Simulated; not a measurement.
# What r²SCAN and CCSD(T) cost for C2H7BeS

C2H7BeS has 11 atoms, and is taken here with a charge of +1 and with spin multiplicity 1. A run at the CCSD(T)/def2-TZVP level (160 basis functions) needed 39 s, on 2 threads of an Intel Xeon at 2.5 GHz (Skylake/Cascade Lake).

Neighbour distances include: Be–S 2.11 Å, C–C 1.55 Å, Be–C 1.68 to 2.02 Å, S–H 1.33 to 1.34 Å. Single points, run with an electronic-structure code. Each run used 2 threads of an Intel Xeon at 2.5 GHz (Skylake/Cascade Lake).
- r²SCAN-D4 (def2-SVP, 90 functions; no search from other starts): 2.5 s; energy −492.79353 hartree
- HF (STO-3G, 31 functions): 0.32 s; energy −486.31578 hartree

No ratio is drawn from the two times, since the runs differ in settings.

Another geometry was used too. Neighbour distances include: Be–S 2.07 Å, C–C 1.55 Å, Be–C 1.63 to 1.92 Å, S–H 1.37 Å. Single point, run with an electronic-structure code. Settings: def2-TZVP (160 functions). CCSD(T) (7 frozen orbitals) took 39 s on 2 threads of an Intel Xeon at 2.5 GHz (Skylake/Cascade Lake). Result: energy −492.43179 hartree, correlation energy −0.66313 hartree.

The CCSD(T)/def2-TZVP run was launched with `dft run input.yaml --threads 2 --pin off --max-ram 4350MiB --events-out events.jsonl --progress --plain --runs-dir runs`.

Times are wall-clock times, each measured once on a shared host, where other jobs can slow it. The times of the program are those of a development build of December 2026. Unless noted, its times include a search for a lower state from other starts. The results hold for the settings shown, and need not be converged.
